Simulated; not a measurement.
C2H3OS: results and run times by method

C2H3OS has 7 atoms, and is taken here with a charge of +1 and with spin multiplicity 1. A run at the CCSD(T)/def2-TZVPP level (177 basis functions) needed 28 s, on 2 threads of an Intel Xeon Platinum 8488C (Sapphire Rapids). Every run below took under a minute.

Neighbour distances include: C–S 1.64 Å, C–O 1.37 Å, C–C 1.22 Å, S–H 1.35 Å. Single points, run with an electronic-structure code. Settings: def2-TZVPP (177 functions). Each run used 2 threads of an Intel Xeon Platinum 8488C (Sapphire Rapids).

Method     Energy (hartree)  Correlation energy (hartree)  HOMO–LUMO gap (eV)  Wall time  Notes
PBE-D4     −550.73392        –                             –                   1.2 s
r²SCAN-D4  −550.96143        –                             –                   2.1 s
B3LYP-D4   −551.09701        –                             –                   2.3 s
PBE0-D4    −550.76089        –                             5.23                2.2 s
ωB97M-V    −550.99510        –                             –                   4.5 s
CCSD(T)    −550.29943        −0.77155                      –                   28 s       8 frozen orbitals

On like hardware and at like settings, r²SCAN-D4 took about 1.7 times as long as PBE-D4, ωB97M-V about 3.6 times and CCSD(T) about 22 times.

The CCSD(T) run was launched with:
    dft run in.yaml --threads 2 --pin off --events-out ev --progress --plain --max-ram 4352MiB

Times are wall-clock times, each measured once on a shared host, where other jobs can slow it. The times of the program are those of a development build of December 2026. Unless noted, its times include a search for a lower state from other starts. Results belong to these settings; their convergence is not shown here.
